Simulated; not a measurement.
# What PBE and RPA@PBE cost for Ge4Te3

Ge4Te3 has 7 atoms, and is taken here as neutral and with spin multiplicity 1. A run at the RPA@PBE/def2-SVP level (206 basis functions) took 22 s, on 4 threads of an Intel Xeon at 2.5 GHz, building on an earlier run.

Neighbour distances: Ge–Te 2.58 to 2.95 Å, Ge–Ge 2.52 to 2.67 Å. Single points, computed with an electronic-structure code. Settings: no search from other starts. Hardware for each run: 4 threads of an Intel Xeon at 2.5 GHz.

| Method | Basis | Energy (hartree) | Correlation energy (hartree) | HOMO–LUMO gap (eV) | Wall time | Notes |
| --- | --- | --- | --- | --- | --- | --- |
| PBE-D4 | def2-SVP (206 functions) | −9110.02440 | – | 1.44 | 6.5 s | core potential; started from an earlier run |
| r²SCAN-D4 | def2-TZVP (342 functions) | −9112.60492 | – | 1.59 | 26 s | core potential; started from an earlier run |
| HF | STO-3G (153 functions) | −27848.60405 | – | 7.72 | 11 s |  |
| B3LYP-D4 | def2-TZVP (342 functions) | −9112.79083 | – | 2.46 | 47 s | core potential; started from an earlier run |
| PBE0-D4 | def2-SVP (206 functions) | −9110.26159 | – | 2.74 | 19 s | core potential; started from an earlier run |
| MP2 | def2-SVP (206 functions) | −9102.78470 | −1.24039 | – | 24 s | 48 frozen orbitals; core potential; started from an earlier run |
| RPA@PBE | def2-SVP (206 functions) | −9103.20597 | −1.77627 | – | 22 s | 48 frozen orbitals; core potential; started from an earlier run |

No ratio to PBE-D4/def2-SVP is drawn for the higher levels, because of different settings or a start from an earlier run.

The RPA@PBE/def2-SVP run was launched with `dft run in.yaml --threads 4 --pin off --events-out ev --progress --plain --max-ram 4787MiB`.

Each time is the wall time of a single run on a host shared with other jobs, which makes it rough. The times of the program are those of a development build of December 2026. The results hold for the settings shown, and need not be converged.
